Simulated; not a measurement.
The cost of calculations on C2H5AlO

C2H5AlO (SMILES [CH2]1O[CH2][AlH]1) has 9 atoms, and is taken here as neutral and with spin multiplicity 1. A run at the CCSD(T)/def2-TZVPP level (205 basis functions) took 65 s, on 2 threads of an Arm Neoverse V1. Every run below took under five minutes.

Neighbour distances: Al–C 1.96 Å, C–O 1.44 Å, Al–H 1.59 Å, C–H 1.10 Å. Single points, computed with an electronic-structure code. Hardware for each run: 2 threads of an Arm Neoverse V1.

Method      Basis                       Energy (hartree)  Correlation energy (hartree)  HOMO–LUMO gap (eV)  Dipole (D)  Wall time  Notes
LDA         def2-TZVPP (205 functions)  −394.54077        –                             3.31                –           1.4 s
revPBE-D4   def2-TZVPP (205 functions)  −396.79321        –                             3.48                –           2.4 s
B97M-V      def2-TZVPP (205 functions)  −396.79613        –                             4.01                –           12 s
r²SCAN-D4   def2-TZVPP (205 functions)  −396.76002        –                             4.02                1.72        6.0 s      also forces
HSE06-D4    def2-TZVPP (205 functions)  −396.57137        –                             4.96                –           3.3 s
PBE0-D4     def2-TZVPP (205 functions)  −396.58582        –                             5.74                –           3.0 s
r²SCANh-D4  def2-TZVPP (205 functions)  −396.74959        –                             4.87                –           5.5 s
PBE-QIDH    def2-TZVPP (205 functions)  −396.46730        –                             –                   –           6.0 s      8 frozen orbitals
MP2         def2-QZVPP (391 functions)  −396.13296        −0.69783                      –                   –           21 s       8 frozen orbitals
RPA@PBE     def2-TZVPP (205 functions)  −396.45193        −1.07847                      –                   –           5.5 s      8 frozen orbitals
CCSD(T)     def2-TZVPP (205 functions)  −396.13066        −0.71001                      –                   –           65 s       8 frozen orbitals

On like hardware and at like settings, PBE-QIDH/def2-TZVPP took about 4.3 times as long as LDA/def2-TZVPP, RPA@PBE/def2-TZVPP about 3.9 times and CCSD(T)/def2-TZVPP about 46 times. No ratio to LDA/def2-TZVPP is drawn for r²SCAN-D4/def2-TZVPP or MP2/def2-QZVPP, since the runs differ in settings.

The CCSD(T)/def2-TZVPP run was launched with:
    dft run in.yaml --threads 2 --pin off --events-out ev --progress --plain --max-ram 4352MiB

Times are wall-clock times, each measured once on a shared host, where other jobs can slow it. The times of the program are those of a development build of December 2026. Unless noted, its times include a search for a lower state from other starts. Results belong to these settings; their convergence is not shown here.
